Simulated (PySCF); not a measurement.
# The cost of calculations on C3H7GeNO

C3H7GeNO (SMILES N#CCC[O][GeH3]) has 13 atoms, and is taken here as neutral and with spin multiplicity 1. An NMR calculation at the PBE0/pcSseg-1 level (161 basis functions) finished in 36 s in PySCF, on 1 thread of an Intel Xeon Platinum 8259CL (Cascade Lake). Every run below took under a minute.

Neighbour distances include: Ge–O 1.77 Å, C–O 1.40 Å, C–N 1.14 Å, C–C 1.44 to 1.54 Å. NMR calculations with field gradients, run with PySCF 2.14.0 (with in-house routines). Settings: pcSseg-1 (161 functions); density fitting. Each run used 1 thread of an Intel Xeon Platinum 8259CL (Cascade Lake).

| Method | Mean C shielding (ppm) | Mean H shielding (ppm) | HOMO–LUMO gap (eV) | Wall time | Notes |
| --- | --- | --- | --- | --- | --- |
| B97-D | 110.3 | 27.62 | 5.91 | 30 s |  |
| CAM-B3LYP | 111.4 | 27.73 | 10.71 | 53 s |  |
| PBE0 | 114.0 | 27.62 | 8.26 | 36 s | also fields on a grid |

No ratio to B97-D is drawn for CAM-B3LYP or PBE0, since the runs differ in settings.

Each time is the wall time of a single run on a shared host, where other jobs can slow it. Results belong to these settings; their convergence is not shown here.
